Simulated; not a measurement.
# Timings for CH4KNSi: HF and r²SCAN

CH4KNSi has 8 atoms, and is taken here as neutral and with spin multiplicity 1. A run at the r²SCAN-D4/def2-SVP level (90 basis functions) needed 0.68 s, on 2 threads of an AMD EPYC 9R45 (Zen 5). Every run below took under ten seconds.

Neighbour distances include: K–Si 3.04 Å, K–N 2.41 Å, K–C 2.94 Å, Si–N 1.65 Å. Single points, computed with an electronic-structure code. Each one ran with 2 threads of an AMD EPYC 9R45 (Zen 5).
- r²SCAN-D4 (def2-SVP, 90 functions; no search from other starts): 0.68 s; energy −984.31719 hartree
- HF (STO-3G, 36 functions): 0.12 s; energy −972.10010 hartree

No ratio is drawn from the two times, since the runs differ in settings.

The r²SCAN-D4/def2-SVP run was launched with `dft run input.yaml --threads 2 --pin off --max-ram 4350MiB --events-out events.jsonl --progress --plain --runs-dir runs`.

Each time is the wall time of a single run on a host shared with other jobs, which makes it rough. The program was a development build of December 2026, and later builds may differ in speed. Unless noted, its times include a search for a lower state from other starts. The results hold for the settings shown, and need not be converged.
